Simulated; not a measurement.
Timings for C4H6F2O2: HF and r²SCAN

C4H6F2O2 (SMILES CC1(O)C(F)OC1F) has 14 atoms, and is taken here as neutral and with spin multiplicity 1. A run at the r²SCAN-D4/def2-SVP level (142 basis functions) needed 1.8 s, on 4 threads of an Arm Neoverse V2. Every run below took under ten seconds.

Neighbour distances include: C–F 1.36 to 1.37 Å, C–O 1.38 to 1.41 Å, C–C 1.52 to 1.56 Å, O–H 0.97 Å. Single points, computed with an electronic-structure code. Each one ran with 4 threads of an Arm Neoverse V2.

Method     Basis                     Energy (hartree)  Wall time  Notes
r²SCAN-D4  def2-SVP (142 functions)  −505.51217        1.8 s      no search from other starts
HF         STO-3G (46 functions)     −496.86569        0.16 s

No ratio is drawn from the two times, since the runs differ in settings.

The r²SCAN-D4/def2-SVP run was launched with:
    dft run input.yaml --threads 4 --pin off --max-ram 7830MiB --events-out events.jsonl --progress --plain --runs-dir runs

Each time is the wall time of a single run on a host shared with other jobs, which makes it rough. The times of the program are those of a development build of December 2026. Unless noted, its times include a search for a lower state from other starts. The results hold for the settings shown, and need not be converged.
